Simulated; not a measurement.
Timings for CH6InSi2: HF and r²SCAN

CH6InSi2 has 10 atoms, and is taken here with a charge of +1 and with spin multiplicity 1. A run at the r²SCAN-D4/def2-SVP level (106 basis functions) needed 2.5 s, on 2 threads of an Intel Xeon Platinum 8259CL (Cascade Lake).

Neighbour distances include: In–Si 3.05 Å, Si–Si 2.37 Å, Si–C 1.91 Å, Si–H 1.46 to 1.49 Å. Single points, run with an electronic-structure code. Hardware for each run: 2 threads of an Intel Xeon Platinum 8259CL (Cascade Lake).

Method     Basis                     Energy (hartree)  HOMO–LUMO gap (eV)  Wall time  Notes
r²SCAN-D4  def2-SVP (106 functions)  −810.33084        1.65                2.5 s      no search from other starts; core potential
HF         STO-3G (56 functions)     −6294.80026       –                   0.99 s

No cost ratio is given, since the runs differ in settings.

The r²SCAN-D4/def2-SVP run was launched with:
    dft run input.yaml --threads 2 --pin off --max-ram 4350MiB --events-out events.jsonl --progress --plain --runs-dir runs

Each time is the wall time of a single run on a host shared with other jobs, which makes it rough. The times of the program are those of a development build of December 2026. Unless noted, its times include a search for a lower state from other starts. The results hold for the settings shown, and need not be converged.
